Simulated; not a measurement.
# How long does r²SCAN take for B2H2Cl4?

B2H2Cl4 (SMILES Cl[B-](=[Cl+])[BH-](Cl)[ClH+]) has 8 atoms, and is taken here as neutral and with spin multiplicity 1. A run at the r²SCAN-D4/def2-SVP level (110 basis functions) finished in 2.2 s, on 2 threads of an Arm Neoverse V1. Every run below took under ten seconds.

Neighbour distances: B–Cl 1.70 to 2.06 Å, B–B 1.70 Å, Cl–H 1.32 Å, B–H 1.18 Å. Single points, computed with an electronic-structure code. Each one ran with 2 threads of an Arm Neoverse V1.

| Method | Basis | Energy (hartree) | HOMO–LUMO gap (eV) | Wall time | Notes |
| --- | --- | --- | --- | --- | --- |
| r²SCAN-D4 | def2-SVP (110 functions) | −1891.04068 | 4.39 | 2.2 s | no search from other starts |
| HF | STO-3G (48 functions) | −1868.29973 | – | 0.24 s |  |

No cost ratio is given, since the runs differ in settings.

The r²SCAN-D4/def2-SVP run was launched with `dft run input.yaml --threads 2 --pin off --max-ram 5220MiB --events-out events.jsonl --progress --plain --runs-dir runs`.

Each time is the wall time of a single run on a host shared with other jobs, which makes it rough. The program was a development build of December 2026, and later builds may differ in speed. Unless noted, its times include a search for a lower state from other starts. The results hold for the settings shown, and need not be converged.
